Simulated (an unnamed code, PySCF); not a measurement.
# How long does PBE0 take for C3H9BS?

C3H9BS (SMILES CC1[BH2-][S+]1C) has 14 atoms, and is taken here as neutral and with spin multiplicity 1. A TDDFT calculation at the PBE0/def2-SVPD level (179 basis functions) took 27 s in PySCF, on 1 thread of an Arm Neoverse V1.

Neighbour distances include: C–S 1.82 to 1.86 Å, B–S 1.99 Å, C–C 1.51 Å, B–C 1.57 Å. Single points, computed with the unnamed code. Each one ran with 2 threads of an Intel Xeon at 2.7 GHz.
- r²SCAN-D4 (def2-SVP, 119 functions; no search from other starts): energy −542.40955 hartree
- HF (STO-3G, 38 functions): energy −535.01368 hartree

Neighbour distances include: C–S 1.82 to 1.86 Å, B–S 1.99 Å, C–C 1.51 Å, B–C 1.57 Å. TDDFT calculation with polarisability and fields on a grid, computed with PySCF 2.14.0 (with in-house routines). Settings: def2-SVPD (179 functions); density fitting. PBE0 (6 singlets and 2 triplets) took 27 s on 1 thread of an Arm Neoverse V1. Result: lowest singlet excitation 6.17 eV, HOMO–LUMO gap 7.68 eV.

The r²SCAN-D4/def2-SVP run was launched with `dft run input.yaml --threads 2 --pin off --max-ram 4350MiB --events-out events.jsonl --progress --plain --runs-dir runs`.

Times are wall-clock times, each measured once on a host shared with other jobs, which makes it rough. The results hold for the settings shown, and need not be converged.
